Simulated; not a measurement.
# AlH2O3: results and run times by method

AlH2O3 has 6 atoms, and is taken here with a charge of −1 and with spin multiplicity 1. A run at the CCSD(T)/def2-TZVPPD level (202 basis functions) finished in 71 s, on 2 threads of an Intel Xeon Platinum 8488C (Sapphire Rapids).

Neighbour distances: Al–O 1.63 to 1.76 Å, O–H 0.96 Å. Single points, run with an electronic-structure code. Settings: def2-TZVPPD (202 functions). Hardware for each run: 2 threads of an Intel Xeon Platinum 8488C (Sapphire Rapids).
- PBE-D4: 2.7 s; energy −469.24240 hartree
- r²SCAN-D4: 3.8 s; energy −469.47462 hartree
- B3LYP-D4: 4.2 s; energy −469.64193 hartree
- PBE0-D4: 3.5 s; energy −469.25001 hartree, HOMO–LUMO gap 4.35 eV
- ωB97M-V: 11 s; energy −469.53304 hartree
- CCSD(T) (8 frozen orbitals): 71 s; energy −468.80127 hartree, correlation energy −0.86368 hartree

On like hardware and at like settings, r²SCAN-D4 took about 1.4 times as long as PBE-D4, ωB97M-V about 4.0 times and CCSD(T) about 27 times.

The CCSD(T) run was launched with `dft run in.yaml --threads 2 --pin off --events-out ev --progress --plain --max-ram 4352MiB`.

Times are wall-clock times, each measured once on a shared host, where other jobs can slow it. The times of the program are those of a development build of December 2026. Unless noted, its times include a search for a lower state from other starts. The results hold for the settings shown, and need not be converged.
